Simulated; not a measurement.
# BSiNH4F3: results and run times by method

BSiNH4F3 (SMILES FBF.[NH2+]=[SiH]F) has 10 atoms, and is taken here with a charge of +1 and with spin multiplicity 1. A run at the r²SCAN-D4/def2-SVP level (108 basis functions) took 1.9 s, on 2 threads of an Intel Xeon Platinum 8375C (Ice Lake). Every run below took under ten seconds.

Neighbour distances include: Si–F 1.57 Å, Si–N 1.66 Å, B–F 1.30 to 1.34 Å, Si–H 1.43 Å. No bond of normal length joins BHF2 and SiNH3F, which come within 2.39 Å. Single points, computed with an electronic-structure code. Each run used 2 threads of an Intel Xeon Platinum 8375C (Ice Lake).

| Method | Basis | Energy (hartree) | HOMO–LUMO gap (eV) | Wall time | Notes |
| --- | --- | --- | --- | --- | --- |
| r²SCAN-D4 | def2-SVP (108 functions) | −670.34579 | 6.23 | 1.9 s | no search from other starts |
| HF | STO-3G (38 functions) | −660.11860 | – | 0.32 s |  |

No cost ratio is given, since the runs differ in settings.

The r²SCAN-D4/def2-SVP run was launched with `dft run input.yaml --threads 2 --pin off --max-ram 4350MiB --events-out events.jsonl --progress --plain --runs-dir runs`.

Times are wall-clock times, each measured once on a shared host, where other jobs can slow it. The times of the program are those of a development build of December 2026. Unless noted, its times include a search for a lower state from other starts. Results belong to these settings; their convergence is not shown here.
